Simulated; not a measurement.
# CH3FN2: results and run times by method

CH3FN2 has 7 atoms, and is taken here with a charge of +1 and with spin multiplicity 2. A run at the CCSD(T)/def2-TZVPP level (166 basis functions) needed 2.9 min, on 2 threads of an Arm Neoverse V1. Every run below took under five minutes.

Neighbour distances: C–F 1.35 Å, C–N 1.25 to 1.36 Å, N–H 1.00 to 1.01 Å. Single points, computed with an electronic-structure code. Settings: unrestricted. Hardware for each run: 2 threads of an Arm Neoverse V1.

| Method | Basis | Energy (hartree) | Correlation energy (hartree) | Wall time | Notes |
| --- | --- | --- | --- | --- | --- |
| PBE-D4 | def2-TZVPP (166 functions) | −248.74012 | – | 4.2 s |  |
| r²SCAN-D4 | def2-TZVPP (166 functions) | −248.88451 | – | 9.0 s |  |
| B3LYP-D4 | def2-TZVPP (166 functions) | −249.00724 | – | 4.5 s |  |
| PBE0-D4 | def2-TZVPP (166 functions) | −248.73883 | – | 4.6 s |  |
| ωB97M-V | def2-TZVPP (166 functions) | −248.92231 | – | 27 s |  |
| B2PLYP | def2-TZVPP (166 functions) | −248.82769 | – | 7.0 s | 4 frozen orbitals |
| MP2 | def2-QZVPP (318 functions) | −248.55963 | −0.81160 | 27 s | 4 frozen orbitals |
| CCSD(T) | def2-TZVPP (166 functions) | −248.55143 | −0.81402 | 2.9 min | 4 frozen orbitals |

No ratio to PBE-D4/def2-TZVPP is drawn for the higher levels, because of different settings or searches for a lower state. ⟨S²⟩ of the unrestricted determinant reaches 0.93, against 0.75 for a pure spin state.

The CCSD(T)/def2-TZVPP run was launched with `dft run in.yaml --threads 2 --pin off --events-out ev --progress --plain --max-ram 4352MiB`.

Each time is the wall time of a single run on a host shared with other jobs, which makes it rough. The times of the program are those of a development build of December 2026. Unless noted, its times include a search for a lower state from other starts. Results belong to these settings; their convergence is not shown here.
